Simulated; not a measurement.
# Timings for C2H2FZn: r²SCAN, CCSD(T) and more

C2H2FZn (SMILES C=[C](F)[Zn]) has 6 atoms, and is taken here as neutral and with spin multiplicity 2. A run at the CCSD(T)/def2-SVP level (83 basis functions) finished in 26 s, on 1 thread of an Intel Xeon 6975P-C (Granite Rapids).

Neighbour distances: Zn–C 2.03 Å, C–F 1.34 Å, C–C 1.33 Å, C–H 1.09 to 1.10 Å. Single points, computed with an electronic-structure code. Settings: unrestricted. Each one ran with 1 thread of an Intel Xeon 6975P-C (Granite Rapids).
- MP2 (def2-TZVPP, 185 functions; 8 frozen orbitals): 15 s; energy −1955.51800 hartree, correlation energy −1.37176 hartree
- CCSD(T) (def2-SVP, 83 functions; 8 frozen orbitals): 26 s; energy −1954.49913 hartree, correlation energy −0.81470 hartree

No ratio is drawn from the two times, since the runs differ in settings.

Another geometry was used too. Neighbour distances: Zn–C 2.16 Å, C–F 1.38 Å, C–C 1.32 Å, C–H 1.07 to 1.08 Å. Single point, run with an electronic-structure code. Settings: def2-SVP (83 functions); unrestricted; no search from other starts. r²SCAN-D4 took 2.4 s on 1 thread of an Intel Xeon 6975P-C (Granite Rapids). Result: energy −1956.06126 hartree.

The CCSD(T)/def2-SVP run was launched with `dft run input.yaml --threads 1 --pin off --max-ram 2610MiB --events-out events.jsonl --progress --plain --runs-dir runs`.

Times are wall-clock times, each measured once on a shared host, where other jobs can slow it. The program was a development build of December 2026, and later builds may differ in speed. Unless noted, its times include a search for a lower state from other starts. Results belong to these settings; their convergence is not shown here.
